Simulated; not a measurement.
CH4ClFSSn: results and run times by method

CH4ClFSSn (SMILES F[CH2][SnH]([SH])[Cl]) has 9 atoms, and is taken here as neutral and with spin multiplicity 1. A run at the CCSD(T)/def2-TZVPP level (252 basis functions) needed 4.5 min, on 4 threads of an Arm Neoverse V2. Every run below took under five minutes.

Neighbour distances include: Sn–Cl 2.34 Å, Sn–S 2.38 Å, Sn–C 2.17 Å, C–F 1.38 Å. Single points, computed with an electronic-structure code. Settings: core potential. Each run used 4 threads of an Arm Neoverse V2.

Method     Basis                       Energy (hartree)  Correlation energy (hartree)  HOMO–LUMO gap (eV)  Dipole (D)  Wall time  Notes
LDA        def2-TZVPP (252 functions)  −1208.97914       –                             4.34                –           1.6 s
BLYP-D4    def2-TZVPP (252 functions)  −1213.11596       –                             4.35                –           2.6 s
B97M-V     def2-TZVPP (252 functions)  −1212.93678       –                             5.15                –           12 s
r²SCAN-D4  def2-TZVPP (252 functions)  −1213.15069       –                             5.01                2.92        6.0 s      also forces
HSE06-D4   def2-TZVPP (252 functions)  −1212.74578       –                             5.85                –           4.4 s
PBE0-D4    def2-TZVPP (252 functions)  −1212.76921       –                             6.63                –           4.1 s
ωB97X-V    def2-TZVPP (252 functions)  −1212.99879       –                             11.08               –           9.5 s
PBE-QIDH   def2-TZVPP (252 functions)  −1212.37914       –                             –                   –           7.0 s      16 frozen orbitals
MP2        def2-QZVPP (456 functions)  −1211.58407       −1.39423                      –                   –           16 s       16 frozen orbitals
RPA@PBE    def2-TZVPP (252 functions)  −1211.81654       −1.73179                      –                   –           5.5 s      16 frozen orbitals
CCSD(T)    def2-TZVPP (252 functions)  −1211.34975       −1.19240                      –                   –           4.5 min    16 frozen orbitals

At the same numerical settings on the same kind of machine, PBE-QIDH/def2-TZVPP took about 4.5 times as long as LDA/def2-TZVPP, RPA@PBE/def2-TZVPP about 3.6 times and CCSD(T)/def2-TZVPP about 180 times. No ratio to LDA/def2-TZVPP is drawn for r²SCAN-D4/def2-TZVPP or MP2/def2-QZVPP, since the runs differ in settings.

The CCSD(T)/def2-TZVPP run was launched with:
    dft run in.yaml --threads 4 --pin off --events-out ev --progress --plain --max-ram 10444MiB

Times are wall-clock times, each measured once on a host shared with other jobs, which makes it rough. The times of the program are those of a development build of December 2026. Unless noted, its times include a search for a lower state from other starts. Results belong to these settings; their convergence is not shown here.
